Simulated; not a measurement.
# The cost of calculations on GeSi2H8

GeSi2H8 has 11 atoms, and is taken here with a charge of −1 and with spin multiplicity 2. A run at the PBE0-D4/def2-TZVPD level (212 basis functions) took 17 s, on 4 threads of an Arm Neoverse V2, building on an earlier run. Every run below took under a minute.

Neighbour distances: Ge–Si 2.39 Å, Ge–H 1.55 Å, Si–H 1.51 Å. Single points, run with an electronic-structure code. Settings: def2-TZVPD (212 functions); unrestricted; no search from other starts; started from an earlier run. Each one ran with 4 threads of an Arm Neoverse V2.
- PBE-D4: 6.0 s; energy −2660.15738 hartree
- r²SCAN-D4: 24 s; energy −2660.71096 hartree
- PBE0-D4: 17 s; energy −2660.27048 hartree

No ratio to PBE-D4 is drawn for r²SCAN-D4 or PBE0-D4, because of a start from an earlier run. The highest filled level lies above zero in at least one run, where the extra charge is then held only by the finite basis.

The PBE0-D4 run was launched with `dft run in.yaml --threads 4 --pin off --events-out ev --progress --plain --max-ram 3916MiB`.

Times are wall-clock times, each measured once on a shared host, where other jobs can slow it. The times of the program are those of a development build of December 2026. Results belong to these settings; their convergence is not shown here.
